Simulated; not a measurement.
# How long does HSE06 take for Be2S3?

The system is a crystal of composition Be2S3. A run at the HSE06 level (5 atoms, 6×6×4 k mesh) needed 7.0 min, on 1 thread of an Intel Xeon Platinum 8488C (Sapphire Rapids). Every run below took under ten minutes.

Cell: 5 atoms, space group C2, edges of 3.515, 3.515 and 6.519 Å, angles of 91.8°, 91.8° and 95.7°, 16.02 Å³ per atom. Single points, run with an electronic-structure code. Settings: plane waves to 420 eV with PAW; no spin polarisation. Each run used 1 thread of an Intel Xeon Platinum 8488C (Sapphire Rapids).
- PBE (8×8×4 mesh; started from an earlier run; also analysis of states): 8.0 s; gap 1.31 eV
- PBEsol (8×8×4 mesh; also forces, stress, bands on a path, DOS, Bader charges, populations and fields on a grid): 97 s; gap 1.22 eV, pressure −2.4 GPa, largest force 0.072 eV/Å
- HSE06 (6×6×4 mesh; also forces, stress, bands on a path, DOS, populations and fields on a grid): 7.0 min; gap 2.32 eV, pressure −1.6 GPa, largest force 0.393 eV/Å

No ratio to PBE is drawn for HSE06, since the runs differ in settings.

The HSE06 run was launched with `dft run input.yaml --threads 1 --pin off --max-ram 2560MiB --backend cpu --events-out ev --progress --plain --runs-dir out`.

Times are wall-clock times, each measured once on a shared host, where other jobs can slow it. The times of the program are those of a development build of December 2026. Gaps are read on the k mesh, which can miss the band edges. Results belong to these settings; their convergence is not shown here.
